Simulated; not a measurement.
# Timings for BSiH4OF: PBE, CCSD(T) and more

BSiH4OF has 8 atoms, and is taken here as neutral and with spin multiplicity 1. A run at the CCSD(T)/def2-TZVPP level (191 basis functions) took 59 s, on 2 threads of an Arm Neoverse V1.

Neighbour distances include: Si–F 1.58 Å, Si–O 1.70 Å, B–O 1.61 Å, Si–H 1.47 to 1.48 Å. Single points, computed with an electronic-structure code. Settings: def2-TZVPP (191 functions). Each one ran with 2 threads of an Arm Neoverse V1.
- PBE-D4: 2.0 s; energy −491.49833 hartree
- r²SCAN-D4: 4.0 s; energy −491.74689 hartree
- B3LYP-D4: 2.9 s; energy −491.91096 hartree
- PBE0-D4: 2.9 s; energy −491.53408 hartree, HOMO–LUMO gap 3.89 eV
- ωB97M-V: 9.0 s; energy −491.78966 hartree
- CCSD(T) (8 frozen orbitals): 59 s; energy −491.08605 hartree, correlation energy −0.76699 hartree

At the same numerical settings on the same kind of machine, r²SCAN-D4 took about 2.0 times as long as PBE-D4, ωB97M-V about 4.4 times and CCSD(T) about 29 times.

The CCSD(T) run was launched with `dft run in.yaml --threads 2 --pin off --events-out ev --progress --plain --max-ram 4352MiB`.

Each time is the wall time of a single run on a shared host, where other jobs can slow it. The times of the program are those of a development build of December 2026. Unless noted, its times include a search for a lower state from other starts. The results hold for the settings shown, and need not be converged.
